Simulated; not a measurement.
# C3H5Cl2 at 2 levels of theory: results, times and hardware

C3H5Cl2 (SMILES CC[C+](Cl)Cl) has 10 atoms, and is taken here with a charge of +1 and with spin multiplicity 3, which need not be its ground state. A run at the PBE0/def2-TZVPD level (248 basis functions) finished in 2.2 min, on 2 threads of an Arm Neoverse V1. Every run below took under five minutes.

Neighbour distances: C–Cl 1.66 Å, C–C 1.46 to 1.57 Å, C–H 1.10 Å. Single point, run with an electronic-structure code. Settings: def2-TZVPD (248 functions); unrestricted. PBE0 took 2.2 min on 2 threads of an Arm Neoverse V1. Result: energy −1036.89183 hartree.

Another geometry was used too. Neighbour distances: C–Cl 1.66 Å, C–C 1.46 to 1.56 Å, C–H 1.09 Å. Single point, run with an electronic-structure code. Settings: def2-SVP (103 functions); unrestricted; no search from other starts. r²SCAN-D4 took 4.8 s on 2 threads of an Arm Neoverse V1. Result: energy −1036.76429 hartree.

The PBE0/def2-TZVPD run was launched with `dft run input.yaml --threads 2 --pin off --max-ram 4350MiB --events-out events.jsonl --progress --plain --runs-dir runs`.

Times are wall-clock times, each measured once on a shared host, where other jobs can slow it. The program was a development build of December 2026, and later builds may differ in speed. Unless noted, its times include a search for a lower state from other starts. Results belong to these settings; their convergence is not shown here.
